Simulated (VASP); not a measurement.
# What PBE and r²SCAN cost for NbRuSb

The system is a crystal of composition NbRuSb. A relaxation of cell and atoms at the r²SCAN level (3 atoms, 10×10×10 k mesh) finished in 9.2 min in VASP, with 1 MPI rank on an Intel Xeon Platinum 8375C (Ice Lake). Every run below took under ten minutes.

Starting cell: 3 atoms, space group F-43m, edges of 4.367 Å, angles of 60°, 19.63 Å³ per atom. Relaxations of cell and atoms, computed with VASP 6.6.1. Settings: a 10×10×10 k mesh; no spin polarisation.

| Method | Basis | Relaxed volume (Å³/atom) | Gap (eV) | Wall time | Hardware |
| --- | --- | --- | --- | --- | --- |
| PBE | PAW (Nb_sv, Ru_pv, Sb), 500 eV | 19.74 | 0.36 | 2.6 min | 1 MPI rank, AMD EPYC 7R13 (Zen 3) |
| r²SCAN | PAW (Nb_sv, Ru_pv, Sb), 550 eV | 19.51 | 0.56 | 9.2 min | 1 MPI rank, Intel Xeon Platinum 8375C (Ice Lake) |

No cost ratio is given, since the runs differ in hardware and settings. The time of r²SCAN includes a first relaxation with PBE, which took 1.8 min. A busy host probably lengthened the run of PBE.

Each step of the r²SCAN run was launched with `mpirun -np 1 vasp_std > vasp.out`.

Times are wall-clock times, each measured once on a host shared with other jobs, which makes it rough. Gaps are read on the k mesh, which can miss the band edges. Results belong to these settings; their convergence is not shown here.
